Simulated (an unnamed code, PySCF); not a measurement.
# The cost of calculations on C4H8O

C4H8O (SMILES CCC(C)=[O+]) has 13 atoms, and is taken here with a charge of +1 and with spin multiplicity 2.

Neighbour distances: C–O 1.20 Å, C–C 1.51 to 1.54 Å, C–H 1.10 to 1.11 Å. Single points, run with PySCF 2.14.0 (with in-house routines). Settings: ma-def2-TZVP (223 functions); unrestricted; density fitting. Each one ran with 1 thread of an Intel Xeon Platinum 8259CL (Cascade Lake).
- B97-2: 34 s; energy −232.13628 hartree
- PBE0-D3(BJ): 32 s; energy −231.94767 hartree

Another geometry was used too. Neighbour distances: C–O 1.21 Å, C–C 1.51 to 1.53 Å, C–H 1.09 Å. Single point, computed with the unnamed code. Settings: aug-cc-pVDZ (187 functions); unrestricted; MP2 (5 frozen orbitals). Result: energy −231.43741 hartree, correlation energy −0.71243 hartree.

The MP2/aug-cc-pVDZ run was launched with `dft run input.yaml --threads 1 --pin off --max-ram 3480MiB --events-out events.jsonl --progress --plain --runs-dir runs`.

Times are wall-clock times, each measured once on a shared host, where other jobs can slow it. The unnamed code was a development build of December 2026. Results belong to these settings; their convergence is not shown here.
